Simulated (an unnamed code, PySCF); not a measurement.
# How long does CCSD(T) take for C4H5ClSi?

C4H5ClSi (SMILES ClC1=CC=C[SiH2]1) has 11 atoms, and is taken here as neutral and with spin multiplicity 1. A run at the CCSD(T)/def2-SVP level (117 basis functions) needed 39 s in the unnamed code, on 2 threads of an Intel Xeon at 2.5 GHz (Skylake/Cascade Lake).

Neighbour distances include: C–Cl 1.73 Å, Si–C 1.88 to 1.89 Å, C–C 1.35 to 1.48 Å, Si–H 1.49 Å. Single points, computed with the unnamed code. Each run used 2 threads of an Intel Xeon at 2.5 GHz (Skylake/Cascade Lake).

| Method | Basis | Energy (hartree) | Correlation energy (hartree) | Wall time | Notes |
| --- | --- | --- | --- | --- | --- |
| MP2 | def2-TZVPP (278 functions) | −903.78742 | −0.93494 | 25 s | 14 frozen orbitals |
| CCSD(T) | def2-SVP (117 functions) | −903.25378 | −0.83382 | 39 s | 14 frozen orbitals |

No cost ratio is given, since the runs differ in settings.

Another geometry was used too. Neighbour distances include: C–Cl 1.72 Å, Si–C 1.88 to 1.91 Å, C–C 1.34 to 1.45 Å, Si–H 1.46 Å. NMR calculation with field gradients and a triplet excitation, run with PySCF 2.14.0 (with in-house routines). Settings: pcSseg-1 (141 functions); density fitting; PBE0. Result: mean C shielding 39.2 ppm, mean H shielding 25.87 ppm, HOMO–LUMO gap 4.83 eV.

Neighbour distances include: C–Cl 1.72 Å, Si–C 1.88 to 1.91 Å, C–C 1.34 to 1.45 Å, Si–H 1.46 Å. Single point, run with the unnamed code. Settings: def2-SVP (117 functions); no search from other starts. r²SCAN-D4 took 5.7 s on 2 threads of an Intel Xeon at 2.5 GHz (Skylake/Cascade Lake). Result: energy −904.58379 hartree, HOMO–LUMO gap 3.21 eV.

The CCSD(T)/def2-SVP run was launched with `dft run input.yaml --threads 2 --pin off --max-ram 5220MiB --events-out events.jsonl --progress --plain --runs-dir runs`.

Times are wall-clock times, each measured once on a host shared with other jobs, which makes it rough. The times of the unnamed code are those of a development build of December 2026. Unless noted, its times include a search for a lower state from other starts. The results hold for the settings shown, and need not be converged.
